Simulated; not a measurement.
# Timings for BaSr3S4: PBE and r²SCAN

The system is a crystal of composition BaSr3S4. A run at the r²SCAN level (8 atoms, 4×4×4 k mesh) took 8.6 s, on 2 threads of an Arm Neoverse V2. Every run below took under ten seconds.

Cell: 8 atoms, space group Pm-3m, edges of 6.154 Å, angles of 90°, 29.13 Å³ per atom. Single points with forces, stress and bands on a path, computed with an electronic-structure code. Settings: a 4×4×4 k mesh; no spin polarisation. Hardware for each run: 2 threads of an Arm Neoverse V2.

| Method | Basis | Gap (eV) | Pressure (GPa) | Wall time |
| --- | --- | --- | --- | --- |
| PBE | PAW, 420 eV | 2.35 | 0.2 | 4.1 s |
| r²SCAN | PAW, 500 eV | 2.74 | 0.0 | 8.6 s |

No cost ratio is given, since the runs differ in settings.

The r²SCAN run was launched with `dft run input.yaml --threads 2 --pin off --max-ram 3686MiB --backend cpu --events-out ev --progress --plain --runs-dir out`.

Each time is the wall time of a single run on a shared host, where other jobs can slow it. The program was a development build of December 2026, and later builds may differ in speed. Gaps are read on the k mesh, which can miss the band edges. Results belong to these settings; their convergence is not shown here.
